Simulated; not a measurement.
The cost of calculations on C6H3ClN2

C6H3ClN2 (SMILES C#Cc1cnc(Cl)nc1) has 12 atoms, and is taken here as neutral and with spin multiplicity 1. A run at the CCSD(T)/def2-SVP level (145 basis functions) finished in 80 s, on 2 threads of an Arm Neoverse V1. Every run below took under five minutes.

Neighbour distances: C–Cl 1.74 Å, C–N 1.34 Å, C–C 1.23 to 1.42 Å, C–H 1.08 to 1.10 Å. Single points, run with an electronic-structure code. Each run used 2 threads of an Arm Neoverse V1.

Method   Basis                       Energy (hartree)  Correlation energy (hartree)  Wall time  Notes
MP2      def2-TZVPP (332 functions)  −798.89769        −1.48979                      26 s       13 frozen orbitals
CCSD(T)  def2-SVP (145 functions)    −798.16910        −1.29959                      80 s       13 frozen orbitals

No cost ratio is given, since the runs differ in settings.

Another geometry was used too. Neighbour distances: C–Cl 1.70 Å, C–N 1.32 Å, C–C 1.20 to 1.41 Å, C–H 1.05 to 1.08 Å. Single point, run with an electronic-structure code. Settings: def2-SVP (145 functions); no search from other starts. r²SCAN-D4 took 4.5 s on 2 threads of an Arm Neoverse V1. Result: energy −799.45322 hartree, HOMO–LUMO gap 3.90 eV.

The CCSD(T)/def2-SVP run was launched with:
    dft run input.yaml --threads 2 --pin off --max-ram 5220MiB --events-out events.jsonl --progress --plain --runs-dir runs

Times are wall-clock times, each measured once on a host shared with other jobs, which makes it rough. The times of the program are those of a development build of December 2026. Unless noted, its times include a search for a lower state from other starts. Results belong to these settings; their convergence is not shown here.
